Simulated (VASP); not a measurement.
# The cost of calculations on CsK2TiF6

The system is a crystal of composition CsK2TiF6. A run at the r²SCAN level (10 atoms, 4×4×4 k mesh) needed 17 min in VASP, with 1 MPI rank on an Intel Xeon.

Starting cell: 10 atoms, space group Fm-3m, edges of 6.737 Å, angles of 60°, 21.62 Å³ per atom. Relaxation of cell and atoms, run with VASP 6.6.1. Further output: populations. Settings: plane waves to 600 eV with PAW (Cs_sv, F, K_sv, Ti_sv); a 4×4×4 k mesh; spin-polarised. LDA took 26 min with 1 MPI rank on an Intel Xeon. Result: relaxed volume 19.28 Å³/atom, no gap, net moment 0.95 μB.

Another cell: 10 atoms, space group Fm-3m, edges of 6.653 Å, angles of 60°, 20.82 Å³ per atom. Single point with forces, stress, populations and fields on a grid, computed with VASP 6.6.1. Settings: plane waves to 660 eV with PAW (Cs_sv, F, K_sv, Ti_sv); a 4×4×4 k mesh; spin-polarised. r²SCAN took 17 min with 1 MPI rank on an Intel Xeon. Result: no gap, pressure 0.1 GPa, largest force 0.091 eV/Å, net moment 1.00 μB.

The time of r²SCAN includes a first step with PBE, which took 6.1 min.

Each step of the r²SCAN run was launched with `mpirun -np 1 vasp_std > vasp.out`.

Each time is the wall time of a single run on a host shared with other jobs, which makes it rough. Results belong to these settings; their convergence is not shown here.
